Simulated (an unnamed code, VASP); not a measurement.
# How long does HSE06 take for YSi23O47?

The system is a supercell of composition YSi23O47 with a charge of −1 per cell. A run at the HSE06 level (71 atoms, 1×1×1 k mesh) needed 13 min in VASP, on one NVIDIA H100 GPU and 4 MPI ranks on an AMD EPYC 7R13 (Zen 3).

Cell: 71 atoms, edges of 10.042, 10.042 and 11.019 Å, angles of 90°, 90° and 120°, 13.55 Å³ per atom. Single points with forces and stress, computed with VASP 6.6.1. Settings: a 1×1×1 k mesh; no spin polarisation.

| Method | Basis | Largest force (eV/Å) | Wall time | Hardware | Notes |
| --- | --- | --- | --- | --- | --- |
| PBE | PAW (O, Si, Y_sv), 520 eV | 0.088 | 54 s | 1 × NVIDIA H100 + 1 MPI rank, AMD EPYC 7R13 (Zen 3) |  |
| r²SCAN | PAW (O, Si, Y_sv), 580 eV | 0.472 | 23 min | 1 MPI rank, AMD EPYC (Zen 5) |  |
| HSE06 | PAW (O, Si, Y_sv), 520 eV | 0.546 | 13 min | 1 × NVIDIA H100 + 4 MPI ranks, AMD EPYC 7R13 (Zen 3) | PRECFOCK = Fast |

No ratio to PBE is drawn for r²SCAN or HSE06, since the runs differ in hardware and settings. The times of r²SCAN and HSE06 include a first step with PBE, which took 7.3 min and 3.6 min. A busy host probably lengthened the run of HSE06.

The cell is the same as above. Single points with forces, run with the unnamed code. Settings: no spin polarisation. Each run used 8 threads of an Intel Xeon at 2.5 GHz (Skylake/Cascade Lake).

| Method | Basis | k mesh | Gap (eV) | Largest force (eV/Å) | Notes |
| --- | --- | --- | --- | --- | --- |
| PBE | PAW (an earlier set), 420 eV | 2×2×2 shifted | 3.67 | 0.103 | started from an earlier run; also populations and analysis of states |
| r²SCAN | PAW (an earlier set), 500 eV | 1×1×1 | 3.85 | 0.518 |  |
| HSE06 | PAW (an earlier set), 420 eV | 1×1×1 | 4.69 | 0.611 | started from an earlier run; also populations and analysis of states |

No ratio to PBE is drawn for r²SCAN or HSE06, since the runs differ in settings.

Each step of the HSE06 (VASP) run was launched with `mpirun -np 4 vasp_gam > vasp.out`.

Times are wall-clock times, each measured once on a host shared with other jobs, which makes it rough. Other jobs may have used the GPU too. Gaps lie between the cell's highest filled and lowest empty level on the k mesh. The 1×1×1 mesh is coarse, and a denser one would cost more. The results hold for the settings shown, and need not be converged.
